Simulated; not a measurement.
# Timings for LiInTe2: PBEsol and HSE06

The system is a crystal of composition LiInTe2. A run at the HSE06 level (4 atoms, 6×6×2 k mesh) needed 81 s, on 4 threads of an Arm Neoverse N1. Every run below took under five minutes.

Cell: 4 atoms, space group P3m1, edges of 4.534, 4.534 and 7.468 Å, angles of 90°, 90° and 120°, 33.23 Å³ per atom. Single points with forces and stress, run with an electronic-structure code. Settings: plane waves to 420 eV with PAW; a 6×6×2 k mesh; no spin polarisation. Hardware for each run: 4 threads of an Arm Neoverse N1.
- PBEsol (also fields on a grid): 3.9 s; no gap, pressure −0.7 GPa, largest force 0.083 eV/Å
- HSE06: 81 s; gap 0.67 eV, pressure −0.2 GPa, largest force 0.054 eV/Å

No ratio is drawn from the two times, since the runs differ in settings. HSE06 gives a gap of 0.67 eV where PBEsol gives none.

The HSE06 run was launched with `dft run input.yaml --threads 4 --pin off --max-ram 3686MiB --backend cpu --events-out ev --progress --plain --runs-dir out`.

Each time is the wall time of a single run on a shared host, where other jobs can slow it. The program was a development build of December 2026, and later builds may differ in speed. Gaps are read on the k mesh, which can miss the band edges. The results hold for the settings shown, and need not be converged.
